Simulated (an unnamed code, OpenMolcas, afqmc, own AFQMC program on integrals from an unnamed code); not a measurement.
# SiClF at 14 levels of theory: results, times and hardware

SiClF has 3 atoms, and is taken here as neutral and with spin multiplicity 1. A run at the CCSDT(Q)/def2-TZVP level (105 basis functions) needed 19 s in the unnamed code, on one NVIDIA H100 GPU and 1 thread of an AMD EPYC 7R13 (Zen 3).

Neighbour distances: Si–Cl 2.04 Å, Si–F 1.60 Å. Single points, run with the unnamed code.

| Method | Basis | Energy (hartree) | Correlation energy (hartree) | Wall time | Hardware | Notes |
| --- | --- | --- | --- | --- | --- | --- |
| BLYP | def2-QZVPP (197 functions) | −849.71204 | – | 9.0 s | 1 thread, Arm Neoverse N1 | unrestricted |
| PBE | def2-QZVPP (197 functions) | −849.28255 | – | 9.5 s | 1 thread, Arm Neoverse N1 | unrestricted |
| B97M-V | def2-QZVPP (197 functions) | −849.47475 | – | 29 s | 1 thread, Arm Neoverse N1 | unrestricted |
| r²SCAN | def2-QZVPP (197 functions) | −849.60646 | – | 23 s | 1 thread, Arm Neoverse N1 | unrestricted |
| HF | def2-QZVPP (197 functions) | −848.04036 | – | 40 s | 1 thread, Arm Neoverse N1 | unrestricted |
| B3LYP | def2-QZVPP (197 functions) | −849.74462 | – | 16 s | 1 thread, Arm Neoverse N1 | unrestricted |
| PBE0 | def2-QZVPP (197 functions) | −849.33682 | – | 17 s | 1 thread, Arm Neoverse N1 | unrestricted |
| ωB97M-V | def2-QZVPP (197 functions) | −849.64916 | – | 37 s | 1 thread, Arm Neoverse N1 | unrestricted |
| B2PLYP | def2-QZVPP (197 functions) | −849.42416 | – | 33 s | 1 thread, Arm Neoverse N1 | 11 frozen orbitals; unrestricted |
| RPA@PBE | cc-pVDZ (50 functions) | −848.53299 | −0.62366 | 2.1 s | 1 thread, Arm Neoverse V1 | 11 frozen orbitals; unrestricted |
| CCSD(T) | def2-QZVPP (197 functions) | −848.67316 | −0.63377 | 60 s | 1 thread, Arm Neoverse N1 | 11 frozen orbitals |
| CCSDT(Q) | cc-pVDZ (50 functions) | −848.37322 | −0.43463 | 18 s | 1 thread, Arm Neoverse V1 | 11 frozen orbitals |

No ratio to PBE/def2-QZVPP is drawn for the higher levels, because of different hardware or settings or searches for a lower state. ⟨S²⟩ of the unrestricted determinant reaches 0.20, against 0.00 for a pure spin state.

Another geometry was used too. Neighbour distances: Si–Cl 2.09 Å, Si–F 1.63 Å. Single point, run with afqmc (an in-house AFQMC program). Settings: def2-TZVP (105 functions); unrestricted; 18 correlated electrons; integrals made beforehand. AFQMC/HF (phaseless, with the HF trial state; statistical error 1.68 millihartree) result: energy −848.60342 hartree.

Another geometry was used too. Neighbour distances: Si–Cl 2.04 Å, Si–F 1.63 Å. Single points, run with OpenMolcas 26.06. Hardware for each run: 1 thread of an Arm Neoverse V1.

| Method | Basis | Energy (hartree) | Correlation energy (hartree) | HOMO–LUMO gap (eV) | Dipole (D) | Notes |
| --- | --- | --- | --- | --- | --- | --- |
| PBE | pcseg-1 (50 functions) | −849.13446 | – | 3.53 | 1.14 | also forces |
| r²SCAN | def2-SVP (50 functions) | −849.19008 | – | 3.88 | 0.94 | also forces |
| HF | def2-SVP (50 functions) | −847.62354 | – | 11.37 | 1.43 | also forces |
| PBE0 | def2-SVP (50 functions) | −848.92027 | – | 5.53 | 1.08 | also forces |
| B2PLYP | def2-SVPD (74 functions) | −848.97588 | – | – | – | 11 frozen orbitals |
| MP2 | ANO-S-VTZP (77 functions) | −848.47588 | −0.47026 | – | – | 11 frozen orbitals |

Neighbour distances: Si–Cl 2.09 Å, Si–F 1.63 Å. Single points, run with the unnamed code.

| Method | Basis | Energy (hartree) | Correlation energy (hartree) | Wall time | Hardware | Notes |
| --- | --- | --- | --- | --- | --- | --- |
| PBE | def2-TZVP (105 functions) | −849.25782 | – | 1.7 s | 1 thread, AMD EPYC 7R13 (Zen 3) | unrestricted |
| CCSD(T) | def2-TZVPP (115 functions) | −848.60181 | −0.58079 | 2.9 s | 1 × NVIDIA H100 + 1 thread, AMD EPYC 7R13 (Zen 3) | 11 frozen orbitals |
| CCSDT(Q) | def2-TZVP (105 functions) | −848.59937 | −0.57869 | 19 s | 1 × NVIDIA H100 + 1 thread, AMD EPYC 7R13 (Zen 3) | 11 frozen orbitals |

No ratio to PBE/def2-TZVP is drawn for CCSD(T)/def2-TZVPP or CCSDT(Q)/def2-TZVP, since the runs differ in hardware and settings.

The CCSDT(Q)/def2-TZVP run was launched with `dft run in.yaml --threads 1 --pin off --events-out ev --progress --plain --max-ram 24576MiB --backend cuda --devices 0, --max-vram 18GiB`.

Each time is the wall time of a single run on a host shared with other jobs, which makes it rough. Other jobs may have used the GPU too. The unnamed code was a development build of December 2026, and later builds may differ in speed. Unless noted, its times include a search for a lower state from other starts. The results hold for the settings shown, and need not be converged.
